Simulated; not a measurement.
# CH3F2GeSn at 2 levels of theory: results, times and hardware

CH3F2GeSn has 8 atoms, and is taken here with a charge of +1 and with spin multiplicity 1. A run at the r²SCAN-D4/def2-SVP level (115 basis functions) took 2.9 s, on 2 threads of an Arm Neoverse V2. Every run below took under ten seconds.

Neighbour distances include: Ge–F 1.93 Å, Ge–C 2.09 Å, C–F 1.43 Å, Sn–H 1.90 Å. No bond of normal length joins CH2F2Ge and SnH, which come within 2.54 Å. Single points, run with an electronic-structure code. Each run used 2 threads of an Arm Neoverse V2.

| Method | Basis | Energy (hartree) | HOMO–LUMO gap (eV) | Wall time | Notes |
| --- | --- | --- | --- | --- | --- |
| r²SCAN-D4 | def2-SVP (115 functions) | −2530.15341 | 2.89 | 2.9 s | no search from other starts; core potential |
| HF | STO-3G (63 functions) | −8250.06334 | – | 0.74 s |  |

No cost ratio is given, since the runs differ in settings.

The r²SCAN-D4/def2-SVP run was launched with `dft run input.yaml --threads 2 --pin off --max-ram 4350MiB --events-out events.jsonl --progress --plain --runs-dir runs`.

Times are wall-clock times, each measured once on a host shared with other jobs, which makes it rough. The times of the program are those of a development build of December 2026. Unless noted, its times include a search for a lower state from other starts. Results belong to these settings; their convergence is not shown here.
